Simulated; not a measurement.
# What PBE and HSE06 cost for BSi8O16

The system is a supercell of composition BSi8O16 with a charge of +2 per cell. A run at the HSE06 level (25 atoms, 1×1×1 shifted k mesh) needed 30 s, on 8 threads of an Arm Neoverse V1, building on an earlier run. Every run below took under a minute.

Cell: 25 atoms, edges of 8.726, 8.726 and 7.186 Å, angles of 65.7°, 65.7° and 48.6°, 14.65 Å³ per atom. Single points with forces, computed with an electronic-structure code. Settings: a 1×1×1 shifted k mesh; spin-polarised; total moment held. Each run used 8 threads of an Arm Neoverse V1.

| Method | Basis | Gap (eV) | Largest force (eV/Å) | Net moment (μB) | Wall time | Notes |
| --- | --- | --- | --- | --- | --- | --- |
| PBE | PAW (an earlier set), 550 eV | 2.61 | 0.007 | 1.00 | 4.5 s |  |
| r²SCAN | PAW (an earlier set), 500 eV | 3.65 | 0.352 | 1.00 | 6.9 s |  |
| HSE06 | PAW (an earlier set), 420 eV | 4.33 | 0.477 | 1.00 | 30 s | started from an earlier run; also populations, field gradients and analysis of states |

No ratio to PBE is drawn for r²SCAN or HSE06, since the runs differ in settings.

The HSE06 run was launched with `dft run input.yaml --threads 8 --pin off --max-ram 18841MiB --backend cpu --events-out ev --progress --plain --runs-dir out`.

Times are wall-clock times, each measured once on a host shared with other jobs, which makes it rough. The program was a development build of December 2026, and later builds may differ in speed. With spin, its times can include a search for a lower state. Gaps lie between the cell's highest filled and lowest empty level on the k mesh. The 1×1×1 mesh is coarse, and a denser one would cost more. The results hold for the settings shown, and need not be converged.
